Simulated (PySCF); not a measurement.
Timings for C4H8O2Si: B97-D and PBE0

C4H8O2Si (SMILES O=C1OCC1C[SiH3]) has 15 atoms, and is taken here as neutral and with spin multiplicity 1. A TDDFT calculation at the PBE0/def2-SVPD level (214 basis functions) finished in 25 s in PySCF, on 1 thread of an AMD EPYC 9R14 (Zen 4). Every run below took under a minute.

Neighbour distances include: Si–C 1.91 Å, C–O 1.19 to 1.44 Å, C–C 1.52 to 1.54 Å, Si–H 1.45 to 1.47 Å. TDDFT calculations with polarisability, computed with PySCF 2.14.0 (with in-house routines). Settings: density fitting. Each run used 1 thread of an AMD EPYC 9R14 (Zen 4).

Method  Basis                      Lowest singlet excitation (eV)  HOMO–LUMO gap (eV)  Wall time  Notes
B97-D   IGLO-II (215 functions)    5.72                            5.55                28 s       6 singlets and 5 triplets
PBE0    def2-SVPD (214 functions)  5.88                            7.98                25 s       6 singlets and 2 triplets; also fields on a grid

No ratio is drawn from the two times, since the runs differ in settings.

Each time is the wall time of a single run on a host shared with other jobs, which makes it rough. Results belong to these settings; their convergence is not shown here.
